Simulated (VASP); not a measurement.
# CePd3: results and run times by method

The system is a crystal of composition CePd3. A run at the r²SCAN level (4 atoms, 7×7×7 k mesh) needed 22 min in VASP, with 1 MPI rank on an AMD EPYC (Zen 5).

Cell: 4 atoms, space group Pm-3m, edges of 4.033 Å, angles of 90°, 16.39 Å³ per atom. Single points with populations, computed with VASP 6.6.1. Settings: spin-polarised. Each run used 1 MPI rank on an AMD EPYC (Zen 5).

| Method | Basis | k mesh | Gap (eV) | Pressure (GPa) | Net moment (μB) | Wall time |
| --- | --- | --- | --- | --- | --- | --- |
| PBEsol | PAW (Ce, Pd), 500 eV | 8×8×8 | none | 6.9 | 0.00 | 2.1 min |
| r²SCAN | PAW (Ce, Pd), 800 eV | 7×7×7 | none | 13.5 | 0.34 | 22 min |

No cost ratio is given, since the runs differ in settings. The time of r²SCAN includes a first step with PBE, which took 2.4 min.

Each step of the r²SCAN run was launched with `mpirun -np 1 vasp_std > vasp.out`.

Each time is the wall time of a single run on a shared host, where other jobs can slow it. Some runs may not have reached the lowest state. Results belong to these settings; their convergence is not shown here.
